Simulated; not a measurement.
# How long does CCSD(T) take for C4H9BF2O?

C4H9BF2O (SMILES CCC(O)CB(F)F) has 17 atoms, and is taken here as neutral and with spin multiplicity 1. A run at the CCSD(T)/def2-SVP level (157 basis functions) needed 68 s, on 4 threads of an Arm Neoverse V1. Every run below took under five minutes.

Neighbour distances include: C–O 1.44 Å, B–F 1.33 to 1.34 Å, C–C 1.53 to 1.54 Å, B–C 1.57 Å. Single points, computed with an electronic-structure code. Each run used 4 threads of an Arm Neoverse V1.

| Method | Basis | Energy (hartree) | Correlation energy (hartree) | Wall time | Notes |
| --- | --- | --- | --- | --- | --- |
| MP2 | def2-TZVPP (374 functions) | −456.99024 | −1.52710 | 12 s | 8 frozen orbitals |
| CCSD(T) | def2-SVP (157 functions) | −456.22651 | −1.30252 | 68 s | 8 frozen orbitals |

No ratio is drawn from the two times, since the runs differ in settings.

Another geometry was used too. Neighbour distances include: C–O 1.41 Å, B–F 1.32 Å, C–C 1.52 to 1.55 Å, B–C 1.58 Å. Single point, run with an electronic-structure code. Settings: def2-SVP (157 functions); no search from other starts. r²SCAN-D4 took 2.4 s on 4 threads of an Arm Neoverse V1. Result: energy −457.15572 hartree.

The CCSD(T)/def2-SVP run was launched with `dft run input.yaml --threads 4 --pin off --max-ram 7830MiB --events-out events.jsonl --progress --plain --runs-dir runs`.

Times are wall-clock times, each measured once on a host shared with other jobs, which makes it rough. The program was a development build of December 2026, and later builds may differ in speed. Unless noted, its times include a search for a lower state from other starts. The results hold for the settings shown, and need not be converged.
